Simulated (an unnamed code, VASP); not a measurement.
# The cost of calculations on Nb14

The system is an interface cell of composition Nb14. A relaxation of the atoms and part of the cell at the r²SCAN level (14 atoms, 8×8×5 k mesh) finished in 9.8 min in the unnamed code, on 4 threads of an Intel Xeon 6975P-C (Granite Rapids).

Starting cell: 14 atoms, edges of 4.674, 5.480 and 11.759 Å, angles of 90°. Relaxation of the atoms and part of the cell, computed with the unnamed code. Further output: fields on a grid. Settings: plane waves to 500 eV with PAW (an earlier set); an 8×8×5 k mesh; no spin polarisation. r²SCAN took 9.8 min on 4 threads of an Intel Xeon 6975P-C (Granite Rapids). Result: no gap.

Another structure of this composition: 14 atoms, edges of 4.683, 5.491 and 10.330 Å, angles of 90°. Single point with forces and stress, computed with VASP 6.6.1. Settings: plane waves to 400 eV with PAW (Nb_sv); an 8×8×5 k mesh; no spin polarisation; PBE. Result: no gap, largest force 0.012 eV/Å.

The r²SCAN run was launched with `dft run input.yaml --threads 4 --pin off --max-ram 10240MiB --backend cpu --events-out ev --progress --plain --runs-dir out`.

Each time is the wall time of a single run on a shared host, where other jobs can slow it. The unnamed code was a development build of December 2026, and later builds may differ in speed. Results belong to these settings; their convergence is not shown here.
